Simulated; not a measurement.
How long does PBE0 take for C4H10BrIn?

C4H10BrIn has 16 atoms, and is taken here with a charge of +1 and with spin multiplicity 2. A run at the PBE0-D4/def2-TZVP level (282 basis functions) needed 4.1 s, on one NVIDIA H100 GPU and 2 threads of an AMD EPYC 7R13 (Zen 3).

Neighbour distances: In–Br 2.54 Å, In–C 2.17 Å, C–C 1.52 Å, C–H 1.10 Å. Single points, run with an electronic-structure code. Settings: def2-TZVP (282 functions); unrestricted; no search from other starts; core potential. Each one ran with one NVIDIA H100 GPU and 2 threads of an AMD EPYC 7R13 (Zen 3).

Method   Energy (hartree)  Wall time  Notes
PBE-D4   −2921.93203       2.3 s      started from an earlier run
LC-ωPBE  −2922.08358       3.9 s      started from an earlier run
PBE0-D4  −2922.03875       4.1 s

No ratio to PBE-D4 is drawn for LC-ωPBE or PBE0-D4, because of different settings or a start from an earlier run.

The PBE0-D4 run was launched with:
    dft run in.yaml --threads 2 --pin off --events-out ev --progress --plain --max-ram 22528MiB --backend cuda --devices 0, --max-vram 18GiB

Each time is the wall time of a single run on a host shared with other jobs, which makes it rough. Other jobs may have used the GPU too. The times of the program are those of a development build of December 2026. Results belong to these settings; their convergence is not shown here.
